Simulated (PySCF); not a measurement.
# How long does B3LYP take for CCeO3?

CCeO3 has 5 atoms, and is taken here with a charge of +2 and with spin multiplicity 1. A run at the B3LYP level (86 basis functions) finished in 3.6 s in PySCF, on 2 threads of an Arm Neoverse V1, building on an earlier run.

Neighbour distances: Ce–O 1.98 Å, Ce–C 2.58 Å, C–O 1.15 to 1.42 Å. Single points with forces, computed with PySCF 2.14.0. Settings: Ce lcecp-2-SVP with ECP46, O def2-SVP, C def2-SVP (86 functions); density fitting; started from an earlier run. Each run used 2 threads of an Arm Neoverse V1.

| Method | Energy (hartree) | HOMO–LUMO gap (eV) | Wall time |
| --- | --- | --- | --- |
| BLYP | −301.38246 | 1.86 | 4.5 s |
| BP86 | −301.51482 | 1.97 | 4.4 s |
| r²SCAN | −301.32028 | 2.39 | 5.9 s |
| B3LYP | −301.42829 | 3.70 | 3.6 s |
| CAM-B3LYP | −301.28410 | 6.66 | 4.8 s |
| ωB97X | −301.34510 | 8.80 | 4.8 s |

No ratio to BLYP is drawn for the higher levels, because of a start from an earlier run.

The B3LYP run was launched with `OMP_NUM_THREADS=2 python run.py`.

Each time is the wall time of a single run on a shared host, where other jobs can slow it. Results belong to these settings; their convergence is not shown here.
